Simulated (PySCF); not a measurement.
# CH16N2O2Si5: results and run times by method

CH16N2O2Si5 (SMILES CO[Si](O)(N([SiH3])[SiH3])N([SiH3])[SiH3]) has 26 atoms, and is taken here as neutral and with spin multiplicity 1. An NMR calculation at the PBE0/pcSseg-1 level (285 basis functions) needed 2.1 min in PySCF, on 1 thread of an Intel Xeon Platinum 8375C (Ice Lake). Every run below took under five minutes.

Neighbour distances include: Si–O 1.63 Å, Si–N 1.72 to 1.74 Å, C–O 1.40 Å, Si–H 1.46 to 1.47 Å. NMR calculations, computed with PySCF 2.14.0 (with in-house routines). Settings: density fitting. Each run used 1 thread of an Intel Xeon Platinum 8375C (Ice Lake).

| Method | Basis | Mean C shielding (ppm) | Mean H shielding (ppm) | HOMO–LUMO gap (eV) | Wall time | Notes |
| --- | --- | --- | --- | --- | --- | --- |
| LC-ωPBE | def2-SVP (240 functions) | 152.3 | 27.55 | 12.47 | 3.8 min |  |
| PBE0 | pcSseg-1 (285 functions) | 135.5 | 27.26 | 7.36 | 2.1 min | also field gradients |

No cost ratio is given, since the runs differ in settings.

Times are wall-clock times, each measured once on a shared host, where other jobs can slow it. Results belong to these settings; their convergence is not shown here.
